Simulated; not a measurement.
# What PBE and PBE0 cost for In6Sb5H18

In6Sb5H18 has 29 atoms, and is taken here as neutral and with spin multiplicity 2. A run at the PBE0-D4/def2-TZVP level (658 basis functions) finished in 24 s, on one NVIDIA H100 GPU and 2 threads of an AMD EPYC 7R13 (Zen 3). Every run below took under a minute.

Neighbour distances: In–Sb 2.82 to 2.95 Å, Sb–H 1.72 to 1.73 Å, In–H 1.75 to 1.76 Å. Single points, computed with an electronic-structure code. Settings: def2-TZVP (658 functions); unrestricted; no search from other starts; density fitting; core potential. Hardware for each run: one NVIDIA H100 GPU and 2 threads of an AMD EPYC 7R13 (Zen 3).
- PBE-D4 (started from an earlier run): 18 s; energy −2352.95708 hartree
- revPBE-D4 (started from an earlier run): 17 s; energy −2353.56727 hartree
- PBE0-D4: 24 s; energy −2353.02255 hartree

No ratio to PBE-D4 is drawn for PBE0-D4, since the runs differ in settings.

The PBE0-D4 run was launched with `dft run in.yaml --threads 2 --pin off --events-out ev --progress --plain --max-ram 32768MiB --backend cuda --devices 0, --max-vram 18GiB`.

Each time is the wall time of a single run on a host shared with other jobs, which makes it rough. Other jobs may have used the GPU too. The times of the program are those of a development build of December 2026. The results hold for the settings shown, and need not be converged.
